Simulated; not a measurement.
# CH6FGeNO at 11 levels of theory: results, times and hardware

CH6FGeNO (SMILES [OH][GeH2][NH]CF) has 11 atoms, and is taken here as neutral and with spin multiplicity 1. A run at the CCSD(T)/def2-TZVPP level (256 basis functions) finished in 5.4 min, on 4 threads of an Arm Neoverse V1.

Neighbour distances include: Ge–O 1.78 Å, Ge–N 1.85 Å, C–F 1.42 Å, C–N 1.40 Å. Single points, computed with an electronic-structure code. Each one ran with 4 threads of an Arm Neoverse V1.

| Method | Basis | Energy (hartree) | Correlation energy (hartree) | HOMO–LUMO gap (eV) | Dipole (D) | Wall time | Notes |
| --- | --- | --- | --- | --- | --- | --- | --- |
| BLYP-D4 | def2-TZVPP (256 functions) | −2348.69936 | – | 6.19 | – | 2.4 s |  |
| revPBE-D4 | def2-TZVPP (256 functions) | −2348.46073 | – | 6.32 | – | 2.4 s |  |
| B97M-V | def2-TZVPP (256 functions) | −2348.23356 | – | 6.93 | – | 12 s |  |
| r²SCAN-D4 | def2-TZVPP (256 functions) | −2348.55092 | – | 7.03 | 1.95 | 6.0 s | also forces |
| HSE06-D4 | def2-TZVPP (256 functions) | −2348.13387 | – | 7.89 | – | 4.0 s |  |
| PBE0-D4 | def2-TZVPP (256 functions) | −2348.14640 | – | 8.67 | – | 3.7 s |  |
| r²SCAN0-D4 | def2-TZVPP (256 functions) | −2348.49537 | – | 9.17 | – | 6.0 s |  |
| PBE-QIDH | def2-TZVPP (256 functions) | −2347.78216 | – | – | – | 7.0 s | 13 frozen orbitals |
| MP2 | def2-QZVPP (497 functions) | −2347.15475 | −1.46747 | – | – | 29 s | 13 frozen orbitals |
| RPA@PBE | def2-TZVPP (256 functions) | −2347.31982 | −1.76628 | – | – | 6.5 s | 13 frozen orbitals |
| CCSD(T) | def2-TZVPP (256 functions) | −2346.82904 | −1.19654 | – | – | 5.4 min | 13 frozen orbitals |

On like hardware and at like settings, PBE-QIDH/def2-TZVPP took about 3.0 times as long as BLYP-D4/def2-TZVPP, RPA@PBE/def2-TZVPP about 2.8 times and CCSD(T)/def2-TZVPP about 140 times. No ratio to BLYP-D4/def2-TZVPP is drawn for r²SCAN-D4/def2-TZVPP or MP2/def2-QZVPP, since the runs differ in settings.

The CCSD(T)/def2-TZVPP run was launched with `dft run in.yaml --threads 4 --pin off --events-out ev --progress --plain --max-ram 10444MiB`.

Each time is the wall time of a single run on a shared host, where other jobs can slow it. The program was a development build of December 2026, and later builds may differ in speed. Unless noted, its times include a search for a lower state from other starts. The results hold for the settings shown, and need not be converged.
